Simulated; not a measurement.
# GaHS2: results and run times by method

GaHS2 has 4 atoms, and is taken here with a charge of +1 and with spin multiplicity 2. A run at the CCSDT(Q)/cc-pVDZ level (68 basis functions) finished in 1.9 min, on 1 thread of an Arm Neoverse V1. Every run below took under five minutes.

Neighbour distances: Ga–S 2.17 Å, S–S 2.21 Å, Ga–H 1.53 Å. Single points, run with an electronic-structure code. Settings: cc-pVDZ (68 functions); unrestricted. Each one ran with 1 thread of an Arm Neoverse V1.

| Method | Energy (hartree) | Correlation energy (hartree) | Wall time | Notes |
| --- | --- | --- | --- | --- |
| PBE | −2720.90108 | – | 3.2 s |  |
| r²SCAN | −2721.46202 | – | 9.5 s | also forces |
| HF | −2718.59918 | – | 4.0 s |  |
| B3LYP | −2721.60731 | – | 5.5 s |  |
| BHLYP | −2721.49439 | – | 4.5 s |  |
| r²SCANh | −2721.44614 | – | 9.5 s |  |
| B2PLYP | −2720.83560 | – | 4.9 s | 24 frozen orbitals |
| MP2 | −2718.90077 | −0.30173 | 5.5 s | 24 frozen orbitals; density fitting |
| RPA@PBE | −2719.07755 | −0.52076 | 5.5 s | 24 frozen orbitals |
| CCSD(T) | −2718.94620 | −0.34702 | 22 s | 24 frozen orbitals; also forces |
| CCSDT(Q) | −2718.94891 | −0.34971 | 1.9 min | 24 frozen orbitals |

No ratio to PBE is drawn for the higher levels, because of different settings or searches for a lower state. CCSDT(Q) lies 2.71 millihartree below CCSD(T).

The CCSDT(Q) run was launched with `dft run in.yaml --threads 1 --pin off --events-out ev --progress --plain --max-ram 2393MiB`.

Each time is the wall time of a single run on a host shared with other jobs, which makes it rough. The times of the program are those of a development build of December 2026. Unless noted, its times include a search for a lower state from other starts. The results hold for the settings shown, and need not be converged.
